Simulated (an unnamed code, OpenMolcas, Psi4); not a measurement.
# The cost of calculations on BaO

BaO (SMILES [O][Ba]) has 2 atoms, and is taken here as neutral and with spin multiplicity 1. A run at the CCSD(T)/def2-TZVP level (71 basis functions) finished in 2.7 s in the unnamed code, on 1 thread of an Arm Neoverse V2.

Neighbour distances: Ba–O 1.93 Å. Single points, run with the unnamed code. Settings: def2-TZVP (71 functions); core potential. Each one ran with 1 thread of an Arm Neoverse V2.

| Method | Energy (hartree) | Correlation energy (hartree) | HOMO–LUMO gap (eV) | Wall time | Notes |
| --- | --- | --- | --- | --- | --- |
| PBE | −100.70478 | – | 1.86 | 3.3 s |  |
| revPBE | −100.78578 | – | 1.80 | 3.6 s |  |
| r²SCAN | −100.72697 | – | 2.45 | 6.3 s |  |
| HF | −99.98557 | – | 7.55 | 0.72 s |  |
| B3LYP | −100.76505 | – | 3.06 | 3.9 s |  |
| HSE06 | −100.66673 | – | 2.80 | 4.8 s |  |
| PBE0 | −100.67109 | – | 3.49 | 3.3 s |  |
| B2PLYP | −100.62144 | – | – | 5.4 s | 1 frozen orbital |
| MP2 | −100.42673 | −0.44116 | – | 0.82 s | 1 frozen orbital |
| RPA@PBE | −100.60998 | −0.64870 | – | 7.8 s | 1 frozen orbital |
| CCSD(T) | −100.44175 | −0.45619 | – | 2.7 s | 1 frozen orbital |

On like hardware and at like settings, r²SCAN took about 1.9 times as long as PBE, PBE0 about as long and B2PLYP about 1.6 times. No ratio to PBE is drawn for some of the others, because of different settings, searches for a lower state, a very short run or possibly different loads on the hosts. MP2 gives 97 % of the correlation energy of CCSD(T).

The geometry is the same as above. Single points, computed with Psi4 1.11. Settings: def2-TZVP (71 functions); core potential.

| Method | Energy (hartree) | Correlation energy (hartree) | HOMO–LUMO gap (eV) | Dipole (D) | Notes |
| --- | --- | --- | --- | --- | --- |
| PBE | −100.70478 | – | 1.86 | 7.06 |  |
| r²SCAN | −100.72702 | – | 2.45 | 7.36 |  |
| HF | −99.98557 | – | 7.55 | 9.01 |  |
| PBE0 | −100.67109 | – | 3.49 | 7.70 | also forces |
| B2PLYP | −100.62150 | – | – | – | 1 frozen orbital; density fitting for correlation |
| MP2 | −100.42673 | −0.44116 | – | – | 1 frozen orbital |
| MP3 | −100.40934 | −0.42377 | – | – | 1 frozen orbital |
| CCSD(T) | −100.44175 | −0.45619 | – | – | 1 frozen orbital |

No ratio to PBE is drawn for the higher levels, since the runs differ in hardware or settings. MP2 gives 97 % of the correlation energy of CCSD(T). A busy host probably lengthened the run of CCSD(T).

Neighbour distances at the start: Ba–O 1.93 Å. Geometry optimisations, computed with the unnamed code. Settings: def2-TZVPP (71 functions); core potential. Hardware for each run: 2 threads of an Intel Xeon at 2.5 GHz (Skylake/Cascade Lake).

| Method | Energy (hartree) | Dipole (D) | Wall time | Notes |
| --- | --- | --- | --- | --- |
| PBE-D4 | −100.70680 | 7.28 | 7.9 s |  |
| r²SCAN-D4 | −100.72769 | 7.62 | 12 s |  |
| B3LYP-D4 | −100.76802 | 7.84 | 8.6 s |  |
| B2PLYP | −100.62195 | – | 21 s | 1 frozen orbital |

No ratio to PBE-D4 is drawn for r²SCAN-D4, B3LYP-D4 or B2PLYP, because of possibly different numbers of steps.

Neighbour distances: Ba–O 1.93 Å. Single points, run with OpenMolcas 26.06. Settings: def2-TZVP (71 functions); core potential. Each one ran with 1 thread of an Arm Neoverse V2.

| Method | Energy (hartree) | Correlation energy (hartree) | HOMO–LUMO gap (eV) | Dipole (D) | Notes |
| --- | --- | --- | --- | --- | --- |
| PBE | −100.70478 | – | 1.86 | 7.06 | also forces |
| r²SCAN | −100.72690 | – | 2.45 | 7.36 | also forces |
| HF | −99.98557 | – | 7.55 | 9.01 | also forces |
| B3LYP | −100.76505 | – | 3.06 | 7.65 | also forces |
| B2PLYP | −100.62144 | – | – | – | 1 frozen orbital |
| MP2 | −100.42673 | −0.44116 | – | – | 1 frozen orbital |
| CCSD(T) | −100.44175 | −0.45619 | – | – | 1 frozen orbital |

MP2 gives 97 % of the correlation energy of CCSD(T).

The CCSD(T)/def2-TZVP (unnamed code) run was launched with `dft run molecule.yaml --threads 1 --pin off --max-ram 3480MiB --events-out events.jsonl --progress --plain --runs-dir runs`.

Times are wall-clock times, each measured once on a host shared with other jobs, which makes it rough. The times of the unnamed code are those of a development build of December 2026. Unless noted, its times include a search for a lower state from other starts. Results belong to these settings; their convergence is not shown here.
